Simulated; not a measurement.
The cost of calculations on C5H4BFO

C5H4BFO (SMILES O=CC1=CC=CB1F) has 12 atoms, and is taken here as neutral and with spin multiplicity 1. A run at the CCSD(T)/def2-SVP level (132 basis functions) needed 18 s, on 2 threads of an Intel Xeon 6975P-C (Granite Rapids). Every run below took under a minute.

Neighbour distances include: C–O 1.21 Å, B–F 1.31 Å, C–C 1.35 to 1.49 Å, B–C 1.58 to 1.59 Å. Single points, run with an electronic-structure code. Each run used 2 threads of an Intel Xeon 6975P-C (Granite Rapids).

Method   Basis                       Energy (hartree)  Correlation energy (hartree)  Wall time  Notes
MP2      def2-TZVPP (304 functions)  −392.15519        −1.32935                      12 s       8 frozen orbitals
CCSD(T)  def2-SVP (132 functions)    −391.52703        −1.15517                      18 s       8 frozen orbitals

No ratio is drawn from the two times, since the runs differ in settings.

Another geometry was used too. Neighbour distances include: C–O 1.21 Å, B–F 1.31 Å, C–C 1.34 to 1.47 Å, B–C 1.58 to 1.59 Å. Single point, run with an electronic-structure code. Settings: def2-SVP (132 functions); no search from other starts. r²SCAN-D4 took 1.6 s on 2 threads of an Intel Xeon 6975P-C (Granite Rapids). Result: energy −392.35412 hartree, HOMO–LUMO gap 1.61 eV.

The CCSD(T)/def2-SVP run was launched with:
    dft run input.yaml --threads 2 --pin off --max-ram 5220MiB --events-out events.jsonl --progress --plain --runs-dir runs

Each time is the wall time of a single run on a shared host, where other jobs can slow it. The program was a development build of December 2026, and later builds may differ in speed. Unless noted, its times include a search for a lower state from other starts. Results belong to these settings; their convergence is not shown here.
